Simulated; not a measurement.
# How long does CCSD(T) take for GeSiN3H9?

GeSiN3H9 (SMILES N[SiH2][NH][GeH2][NH2]) has 14 atoms, and is taken here as neutral and with spin multiplicity 1. A run at the CCSD(T)/def2-TZVPP level (309 basis functions) needed 7.5 s, on one NVIDIA H100 GPU and 2 threads of an AMD EPYC 7R13 (Zen 3). Every run below took under ten seconds.

Neighbour distances include: Ge–N 1.83 to 1.85 Å, Si–N 1.71 to 1.72 Å, Ge–H 1.54 Å, Si–H 1.49 Å. Single points, computed with an electronic-structure code. Each one ran with one NVIDIA H100 GPU and 2 threads of an AMD EPYC 7R13 (Zen 3).

| Method | Basis | Energy (hartree) | Correlation energy (hartree) | HOMO–LUMO gap (eV) | Dipole (D) | Wall time | Notes |
| --- | --- | --- | --- | --- | --- | --- | --- |
| PBE-D4 | def2-TZVPP (309 functions) | −2535.66544 | – | 5.23 | 1.07 | 4.7 s | also forces |
| r²SCAN-D4 | def2-TZVPP (309 functions) | −2536.21020 | – | 6.06 | 1.10 | 6.0 s | also forces |
| B3LYP-D4 | def2-TZVPP (309 functions) | −2536.42931 | – | 6.91 | 1.14 | 5.0 s | also forces |
| PBE0-D4 | def2-TZVPP (309 functions) | −2535.76466 | – | 7.42 | – | 5.5 s |  |
| ωB97X-V | def2-TZVPP (309 functions) | −2536.05039 | – | 11.72 | – | 5.5 s |  |
| B2PLYP | def2-TZVPP (309 functions) | −2535.71496 | – | – | – | 6.5 s | 17 frozen orbitals |
| MP2 | def2-QZVPP (600 functions) | −2534.47653 | −1.35013 | – | – | 7.0 s | 17 frozen orbitals |
| CCSD(T) | def2-TZVPP (309 functions) | −2534.17838 | −1.11202 | – | – | 7.5 s | 17 frozen orbitals |

No ratio to PBE-D4/def2-TZVPP is drawn for the higher levels, because of different settings or a GPU on a shared host. A busy host probably lengthened the runs of r²SCAN-D4/def2-TZVPP, PBE0-D4/def2-TZVPP and B2PLYP/def2-TZVPP.

The CCSD(T)/def2-TZVPP run was launched with `dft run in.yaml --threads 2 --pin off --events-out ev --progress --plain --max-ram 32768MiB --backend cuda --devices 0, --max-vram 18GiB`.

Times are wall-clock times, each measured once on a host shared with other jobs, which makes it rough. Other jobs may have used the GPU too. The times of the program are those of a development build of December 2026. Unless noted, its times include a search for a lower state from other starts. Results belong to these settings; their convergence is not shown here.
